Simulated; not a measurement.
Timings for CHOTe: PBE, CCSD(T) and more

CHOTe (SMILES O=[C+][TeH]) has 4 atoms, and is taken here with a charge of +1 and with spin multiplicity 1. A run at the CCSD(T)/def2-TZVPP level (126 basis functions) took 12 s, on 2 threads of an Arm Neoverse N1. Every run below took under a minute.

Neighbour distances: C–Te 2.04 Å, C–O 1.12 Å, Te–H 1.67 Å. Single points, computed with an electronic-structure code. Settings: def2-TZVPP (126 functions); core potential. Each one ran with 2 threads of an Arm Neoverse N1.

Method     Energy (hartree)  Correlation energy (hartree)  HOMO–LUMO gap (eV)  Wall time  Notes
PBE-D4     −381.55322        –                             –                   1.4 s
r²SCAN-D4  −381.72200        –                             –                   3.4 s
B3LYP-D4   −381.76900        –                             –                   2.1 s
PBE0-D4    −381.55969        –                             5.16                2.0 s
ωB97M-V    −381.61639        –                             –                   7.5 s
CCSD(T)    −380.88954        −0.82797                      –                   12 s       6 frozen orbitals

At the same numerical settings on the same kind of machine, r²SCAN-D4 took about 2.4 times as long as PBE-D4, ωB97M-V about 5.2 times and CCSD(T) about 7.9 times.

The CCSD(T) run was launched with:
    dft run in.yaml --threads 2 --pin off --events-out ev --progress --plain --max-ram 4352MiB

Times are wall-clock times, each measured once on a host shared with other jobs, which makes it rough. The program was a development build of December 2026, and later builds may differ in speed. Unless noted, its times include a search for a lower state from other starts. The results hold for the settings shown, and need not be converged.
